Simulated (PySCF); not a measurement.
Timings for C8H8O: KT3, PBE0 and more

C8H8O (SMILES CC#CC1CC=CC1=O) has 17 atoms, and is taken here as neutral and with spin multiplicity 1. An NMR calculation at the PBE0/pcSseg-1 level (193 basis functions) needed 37 s in PySCF, on 1 thread of an Arm Neoverse V1.

Neighbour distances: C–O 1.20 Å, C–C 1.20 to 1.54 Å, C–H 1.08 to 1.09 Å. NMR calculations, run with PySCF 2.14.0 (with in-house routines). Settings: density fitting. Each run used 1 thread of an Arm Neoverse V1.

Method     Basis                     Mean C shielding (ppm)  Mean H shielding (ppm)  HOMO–LUMO gap (eV)  Wall time  Notes
KT3        pcseg-1 (166 functions)   104.2                   28.31                   3.20                39 s       also field gradients and a triplet excitation
CAM-B3LYP  pcseg-1 (166 functions)   98.2                    28.10                   8.16                48 s       continuum solvent, water
PBE0       pcSseg-1 (193 functions)  90.2                    28.09                   5.42                37 s       also field gradients and fields on a grid

No ratio to KT3/pcseg-1 is drawn for CAM-B3LYP/pcseg-1 or PBE0/pcSseg-1, since the runs differ in settings.

Each time is the wall time of a single run on a host shared with other jobs, which makes it rough. Results belong to these settings; their convergence is not shown here.
